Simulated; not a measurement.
# C2H2BBe: results and run times by method

C2H2BBe has 6 atoms, and is taken here with a charge of +1 and with spin multiplicity 1. A run at the r²SCAN-D4/def2-SVP level (61 basis functions) needed 2.4 s, on 1 thread of an Intel Xeon at 2.5 GHz (Skylake/Cascade Lake). Every run below took under ten seconds.

Neighbour distances: C–C 1.24 Å, B–C 1.50 Å, Be–C 1.60 Å, B–H 1.16 Å. Single points, run with an electronic-structure code. Each run used 1 thread of an Intel Xeon at 2.5 GHz (Skylake/Cascade Lake).

| Method | Basis | Energy (hartree) | Wall time | Notes |
| --- | --- | --- | --- | --- |
| r²SCAN-D4 | def2-SVP (61 functions) | −116.40682 | 2.4 s | no search from other starts |
| HF | STO-3G (22 functions) | −114.40962 | 0.27 s |  |

No cost ratio is given, since the runs differ in settings.

The r²SCAN-D4/def2-SVP run was launched with `dft run input.yaml --threads 1 --pin off --max-ram 2610MiB --events-out events.jsonl --progress --plain --runs-dir runs`.

Each time is the wall time of a single run on a shared host, where other jobs can slow it. The program was a development build of December 2026, and later builds may differ in speed. Unless noted, its times include a search for a lower state from other starts. Results belong to these settings; their convergence is not shown here.
